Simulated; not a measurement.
# Timings for C4H9GeNSi: HF and r²SCAN

C4H9GeNSi (SMILES [SiH3]c1c[c]([GeH3])c[nH]1) has 16 atoms, and is taken here as neutral and with spin multiplicity 1. A run at the r²SCAN-D4/def2-SVP level (165 basis functions) needed 6.9 s, on 2 threads of an Intel Xeon at 2.5 GHz (Skylake/Cascade Lake).

Neighbour distances include: Ge–C 1.93 Å, Si–C 1.87 Å, C–N 1.35 to 1.37 Å, C–C 1.38 to 1.41 Å. Single points, run with an electronic-structure code. Hardware for each run: 2 threads of an Intel Xeon at 2.5 GHz (Skylake/Cascade Lake).
- r²SCAN-D4 (def2-SVP, 165 functions; no search from other starts): 6.9 s; energy −2578.40740 hartree, HOMO–LUMO gap 5.16 eV
- HF (STO-3G, 61 functions): 1.5 s; energy −2545.96539 hartree

No ratio is drawn from the two times, since the runs differ in settings.

The r²SCAN-D4/def2-SVP run was launched with `dft run input.yaml --threads 2 --pin off --max-ram 5220MiB --events-out events.jsonl --progress --plain --runs-dir runs`.

Each time is the wall time of a single run on a host shared with other jobs, which makes it rough. The times of the program are those of a development build of December 2026. Unless noted, its times include a search for a lower state from other starts. The results hold for the settings shown, and need not be converged.
